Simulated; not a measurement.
# The cost of calculations on GaSiH3F

GaSiH3F has 6 atoms, and is taken here with a charge of −1 and with spin multiplicity 1. A run at the r²SCAN-D4/def2-SVPD level (109 basis functions) needed 0.86 s, on 2 threads of an Intel Xeon 6975P-C (Granite Rapids).

Neighbour distances: Ga–Si 2.38 Å, Ga–F 1.87 Å, Si–H 1.53 Å. No bond of normal length joins GaSiH2F and H, which come within 1.94 Å. Single points, computed with an electronic-structure code. Each run used 2 threads of an Intel Xeon 6975P-C (Granite Rapids).

| Method | Basis | Energy (hartree) | HOMO–LUMO gap (eV) | Wall time | Notes |
| --- | --- | --- | --- | --- | --- |
| r²SCAN-D4 | def2-SVPD (109 functions) | −2315.56215 | 2.85 | 0.86 s | no search from other starts |
| HF | STO-3G (35 functions) | −2286.02139 | – | 0.26 s |  |

No cost ratio is given, since the runs differ in settings.

The r²SCAN-D4/def2-SVPD run was launched with `dft run input.yaml --threads 2 --pin off --max-ram 4350MiB --events-out events.jsonl --progress --plain --runs-dir runs`.

Times are wall-clock times, each measured once on a host shared with other jobs, which makes it rough. The program was a development build of December 2026, and later builds may differ in speed. Unless noted, its times include a search for a lower state from other starts. Results belong to these settings; their convergence is not shown here.
